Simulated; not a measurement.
# Timings for BSi2H: r²SCAN, PBE0 and more

BSi2H has 4 atoms, and is taken here as neutral and with spin multiplicity 1. A geometry optimisation at the PBE0/def2-TZVP level (111 basis functions) took 16 s, on 1 thread of an Arm Neoverse V2.

Neighbour distances: B–Si 1.88 Å, B–H 1.20 Å. Single points, computed with an electronic-structure code. Hardware for each run: 1 thread of an Intel Xeon at 2.5 GHz (Skylake/Cascade Lake).

| Method | Basis | Energy (hartree) | HOMO–LUMO gap (eV) | Wall time | Notes |
| --- | --- | --- | --- | --- | --- |
| r²SCAN-D4 | def2-SVP (55 functions) | −604.00735 | 1.67 | 2.8 s | no search from other starts |
| HF | STO-3G (24 functions) | −595.93270 | – | 0.62 s |  |

No cost ratio is given, since the runs differ in settings.

Neighbour distances at the start: B–Si 1.88 Å, B–H 1.20 Å. Geometry optimisation, computed with an electronic-structure code. Settings: def2-TZVP (111 functions). PBE0 took 16 s on 1 thread of an Arm Neoverse V2. Result: energy −604.02373 hartree, dipole 0.09 D.

The PBE0/def2-TZVP run was launched with `dft run in.yaml --threads 1 --pin off --events-out ev --progress --plain --max-ram 2176MiB`.

Each time is the wall time of a single run on a host shared with other jobs, which makes it rough. The times of the program are those of a development build of December 2026. Unless noted, its times include a search for a lower state from other starts. The results hold for the settings shown, and need not be converged.
